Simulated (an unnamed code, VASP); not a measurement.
# BBiSb2: results and run times by method

The system is a crystal of composition BBiSb2. A relaxation of cell and atoms at the r²SCAN+rVV10 level (4 atoms, 6×6×6 k mesh) finished in 70 s in the unnamed code, on 2 threads of an Arm Neoverse V2.

Starting cell: 4 atoms, space group R-3m, edges of 7.606 Å, angles of 36.8°, 35.39 Å³ per atom. Relaxation of cell and atoms, run with the unnamed code. Further output: fields on a grid. Settings: plane waves to 500 eV with PAW; a 6×6×6 k mesh; no spin polarisation. r²SCAN+rVV10 took 70 s on 2 threads of an Arm Neoverse V2. Result: relaxed volume 35.41 Å³/atom, gap 0.27 eV.

The cell is the same as at the start above. Single point with forces and stress, computed with VASP 6.6.1. Settings: plane waves to 500 eV with PAW (B, Bi_d, Sb); a 6×6×6 k mesh; no spin polarisation. PBEsol result: no gap, pressure 0.2 GPa, largest force 0.144 eV/Å.

The r²SCAN+rVV10 run was launched with `dft run input.yaml --threads 2 --pin off --max-ram 2211MiB --backend cpu --events-out ev --progress --plain --runs-dir out`.

Each time is the wall time of a single run on a host shared with other jobs, which makes it rough. The unnamed code was a development build of December 2026, and later builds may differ in speed. Gaps are read on the k mesh, which can miss the band edges. Results belong to these settings; their convergence is not shown here.
